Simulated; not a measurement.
# Si11HO24 at 3 levels of theory: results, times and hardware

The system is a supercell of composition Si11HO24 with a charge of −2 per cell. A run at the HSE06 level (36 atoms, 1×1×1 shifted k mesh) finished in 61 s, on 8 threads of an Intel Xeon 6975P-C (Granite Rapids), building on an earlier run.

Cell: 36 atoms, edges of 7.454, 7.454 and 10.042 Å, angles of 70.3°, 70.3° and 71.4°, 13.36 Å³ per atom. Single points with forces, computed with an electronic-structure code. Settings: a 1×1×1 shifted k mesh; spin-polarised; total moment held. Hardware for each run: 8 threads of an Intel Xeon 6975P-C (Granite Rapids).

| Method | Basis | Gap (eV) | Largest force (eV/Å) | Net moment (μB) | Wall time | Notes |
| --- | --- | --- | --- | --- | --- | --- |
| PBE | PAW (an earlier set), 550 eV | 0.26 | 0.027 | 1.00 | 5.1 s |  |
| r²SCAN | PAW (an earlier set), 500 eV | 0.34 | 0.570 | 1.00 | 8.3 s |  |
| HSE06 | PAW (an earlier set), 420 eV | 1.08 | 0.953 | 1.00 | 61 s | started from an earlier run; also populations, field gradients and analysis of states |

No ratio to PBE is drawn for r²SCAN or HSE06, since the runs differ in settings. At one k point in this cell, the results of HSE06 may be off.

The HSE06 run was launched with `dft run input.yaml --threads 8 --pin off --max-ram 19783MiB --backend cpu --events-out ev --progress --plain --runs-dir out`.

Each time is the wall time of a single run on a shared host, where other jobs can slow it. The times of the program are those of a development build of December 2026. With spin, its times can include a search for a lower state. Gaps lie between the cell's highest filled and lowest empty level on the k mesh. The 1×1×1 mesh is coarse, and a denser one would cost more. The results hold for the settings shown, and need not be converged.
